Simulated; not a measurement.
# How long does r²SCAN take for Ta2N3?

The system is a crystal of composition Ta2N3. A relaxation of cell and atoms at the r²SCAN level (20 atoms, 6×12×6 k mesh) needed 8.3 min, on 8 threads of an Intel Xeon at 2.5 GHz (Skylake/Cascade Lake).

Starting cell: 20 atoms, space group Pnma, edges of 8.203, 2.986 and 8.164 Å, angles of 90°, 10.00 Å³ per atom. Relaxations of cell and atoms, computed with an electronic-structure code. Settings: a 6×12×6 k mesh; no spin polarisation.
- PBE (plane waves to 420 eV with PAW; also fields on a grid): 12 min on 4 threads of an AMD EPYC (Zen 3); relaxed volume 10.09 Å³/atom, no gap
- PBEsol (plane waves to 420 eV with PAW): 10 min on 4 threads of an AMD EPYC (Zen 3); relaxed volume 9.82 Å³/atom, no gap
- r²SCAN (plane waves to 500 eV with PAW): 8.3 min on 8 threads of an Intel Xeon at 2.5 GHz (Skylake/Cascade Lake); relaxed volume 9.95 Å³/atom, no gap

No ratio to PBE is drawn for r²SCAN, since the runs differ in hardware and settings.

The r²SCAN run was launched with `dft run input.yaml --threads 8 --pin off --max-ram 20480MiB --backend cpu --events-out ev --progress --plain --runs-dir out`.

Each time is the wall time of a single run on a host shared with other jobs, which makes it rough. The times of the program are those of a development build of December 2026. The results hold for the settings shown, and need not be converged.
